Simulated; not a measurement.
# The cost of calculations on Zn17Se15

The system is a supercell of composition Zn17Se15 with a charge of +1 per cell. A run at the HSE06 level (32 atoms, 1×1×1 shifted k mesh) finished in 2.4 min, on 8 threads of an Intel Xeon 6975P-C (Granite Rapids), building on an earlier run. Every run below took under five minutes.

Cell: 32 atoms, edges of 9.812 Å, angles of 109.5°, 22.72 Å³ per atom. Single points with forces, computed with an electronic-structure code. Settings: a 1×1×1 shifted k mesh; spin-polarised; total moment held. Each one ran with 8 threads of an Intel Xeon 6975P-C (Granite Rapids).
- PBE (plane waves to 550 eV with PAW (an earlier set)): 11 s; gap 0.37 eV, largest force 0.020 eV/Å, net moment 1.00 μB
- r²SCAN (plane waves to 500 eV with PAW (an earlier set)): 14 s; gap 0.67 eV, largest force 0.061 eV/Å, net moment 1.00 μB
- HSE06 (plane waves to 420 eV with PAW (an earlier set); started from an earlier run; also populations, field gradients and analysis of states): 2.4 min; largest force 0.237 eV/Å

No ratio to PBE is drawn for r²SCAN or HSE06, since the runs differ in settings. At one k point in this cell, the results of HSE06 may be off.

The HSE06 run was launched with `dft run input.yaml --threads 8 --pin off --max-ram 18841MiB --backend cpu --events-out ev --progress --plain --runs-dir out`.

Each time is the wall time of a single run on a shared host, where other jobs can slow it. The times of the program are those of a development build of December 2026. With spin, its times can include a search for a lower state. Gaps lie between the cell's highest filled and lowest empty level on the k mesh. The 1×1×1 mesh is coarse, and a denser one would cost more. The results hold for the settings shown, and need not be converged.
